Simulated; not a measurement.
# Timings for Ti2BN: PBE and r²SCAN

The system is a crystal of composition Ti2BN. A run at the r²SCAN level (8 atoms, 10×10×10 k mesh) needed 2.0 min, on 1 thread of an Intel Xeon at 2.5 GHz (Skylake/Cascade Lake). Every run below took under ten minutes.

Cell: 8 atoms, space group Cmcm, edges of 8.750, 8.750 and 3.015 Å, angles of 90°, 90° and 159.3°, 10.19 Å³ per atom. Single points with forces and stress, run with an electronic-structure code. Settings: a 10×10×10 k mesh; no spin polarisation. Each run used 1 thread of an Intel Xeon at 2.5 GHz (Skylake/Cascade Lake).
- PBE (plane waves to 420 eV with PAW; also bands on a path, DOS, Bader charges, populations and fields on a grid): 6.2 min; no gap, pressure 0.0 GPa, largest force 0.001 eV/Å
- r²SCAN (plane waves to 500 eV with PAW): 2.0 min; no gap, pressure −2.2 GPa, largest force 0.089 eV/Å

No cost ratio is given, since the runs differ in settings.

The r²SCAN run was launched with `dft run input.yaml --threads 1 --pin off --max-ram 2560MiB --backend cpu --events-out ev --progress --plain --runs-dir out`.

Times are wall-clock times, each measured once on a host shared with other jobs, which makes it rough. The times of the program are those of a development build of December 2026. Results belong to these settings; their convergence is not shown here.
